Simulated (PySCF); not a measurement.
# The cost of calculations on NdN4H8

NdN4H8 has 13 atoms, and is taken here as neutral and with spin multiplicity 1. A run at the M06-L level (126 basis functions) took 20 s in PySCF, on 2 threads of an Arm Neoverse V1, building on an earlier run.

Neighbour distances: Nd–N 2.17 Å, Nd–H 2.87 Å, N–H 1.02 Å. Single points with forces, computed with PySCF 2.14.0. Settings: Nd lcecp-2-SVP with ECP48, N def2-SVP, H def2-SVP (126 functions); density fitting; 2 f electrons in the core, outside the multiplicity; started from an earlier run. Hardware for each run: 2 threads of an Arm Neoverse V1.

| Method | Energy (hartree) | HOMO–LUMO gap (eV) | Wall time |
| --- | --- | --- | --- |
| M06-L | −263.72280 | 4.93 | 20 s |
| HF | −261.85851 | 11.56 | 5.6 s |

No cost ratio is given, because of a start from an earlier run.

The M06-L run was launched with `OMP_NUM_THREADS=2 python run.py`.

Each time is the wall time of a single run on a host shared with other jobs, which makes it rough. The results hold for the settings shown, and need not be converged.
